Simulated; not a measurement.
# Timings for Mo4C3: PBE and r²SCAN

The system is a slab of composition Mo4C3. A run at the r²SCAN level (7 atoms, 10×10×1 k mesh) needed 22 s, on 4 threads of an Arm Neoverse V1.

Cell: 7 atoms, edges of 2.912, 2.912 and 23.461 Å, angles of 90°, 90° and 120°. Single points with forces and fields on a grid, run with an electronic-structure code. Settings: a 10×10×1 k mesh; no spin polarisation.
- PBE (plane waves to 420 eV with PAW): 3.8 s on 4 threads of an Arm Neoverse V2; no gap, largest force 1.091 eV/Å
- r²SCAN (plane waves to 500 eV with PAW; also DOS): 22 s on 4 threads of an Arm Neoverse V1; no gap, largest force 1.230 eV/Å

No cost ratio is given, since the runs differ in hardware and settings. The forces show that the atoms are well away from equilibrium.

The r²SCAN run was launched with `dft run input.yaml --threads 4 --pin off --max-ram 11264MiB --backend cpu --events-out ev --progress --plain --runs-dir out`.

Times are wall-clock times, each measured once on a host shared with other jobs, which makes it rough. The program was a development build of December 2026, and later builds may differ in speed. The results hold for the settings shown, and need not be converged.
